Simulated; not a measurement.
# The cost of calculations on CH6FNSi2

CH6FNSi2 (SMILES N[Si]1(F)C[SiH2]1) has 11 atoms, and is taken here as neutral and with spin multiplicity 1. A run at the CCSD(T)/def2-TZVPP level (261 basis functions) took 41 s, on 4 threads of an AMD EPYC 9R45 (Zen 5). Every run below took under a minute.

Neighbour distances include: Si–Si 2.23 Å, Si–F 1.60 Å, Si–N 1.69 Å, Si–C 1.85 to 1.94 Å. Single points, computed with an electronic-structure code. Each run used 4 threads of an AMD EPYC 9R45 (Zen 5).

| Method | Basis | Energy (hartree) | Correlation energy (hartree) | HOMO–LUMO gap (eV) | Dipole (D) | Wall time | Notes |
| --- | --- | --- | --- | --- | --- | --- | --- |
| LDA | def2-TZVPP (261 functions) | −771.67816 | – | 4.51 | – | 0.55 s |  |
| BLYP-D4 | def2-TZVPP (261 functions) | −775.42486 | – | 4.57 | – | 0.80 s |  |
| B97M-V | def2-TZVPP (261 functions) | −775.27577 | – | 5.02 | – | 2.6 s |  |
| r²SCAN-D4 | def2-TZVPP (261 functions) | −775.31973 | – | 5.16 | 1.94 | 1.6 s | also forces |
| HSE06-D4 | def2-TZVPP (261 functions) | −774.99718 | – | 5.76 | – | 1.2 s |  |
| PBE0-D4 | def2-TZVPP (261 functions) | −775.02025 | – | 6.52 | – | 1.1 s |  |
| r²SCANh-D4 | def2-TZVPP (261 functions) | −775.30661 | – | 5.84 | – | 1.7 s |  |
| PBE-QIDH | def2-TZVPP (261 functions) | −774.81744 | – | – | – | 2.0 s | 13 frozen orbitals |
| MP2 | def2-QZVPP (491 functions) | −774.24642 | −0.93979 | – | – | 7.5 s | 13 frozen orbitals |
| RPA@PBE | def2-TZVPP (261 functions) | −774.64430 | −1.43026 | – | – | 2.0 s | 13 frozen orbitals |
| CCSD(T) | def2-TZVPP (261 functions) | −774.22567 | −0.94648 | – | – | 41 s | 13 frozen orbitals |

With matching settings and hardware, PBE-QIDH/def2-TZVPP took about 0.75 times as long as B97M-V/def2-TZVPP, RPA@PBE/def2-TZVPP about 0.77 times and CCSD(T)/def2-TZVPP about 15 times. A ratio under one can come from fewer iterations or a quieter host. No ratio to B97M-V/def2-TZVPP is drawn for MP2/def2-QZVPP, since the runs differ in settings.

The CCSD(T)/def2-TZVPP run was launched with `dft run in.yaml --threads 4 --pin off --events-out ev --progress --plain --max-ram 10444MiB`.

Times are wall-clock times, each measured once on a shared host, where other jobs can slow it. The times of the program are those of a development build of December 2026. Unless noted, its times include a search for a lower state from other starts. The results hold for the settings shown, and need not be converged.
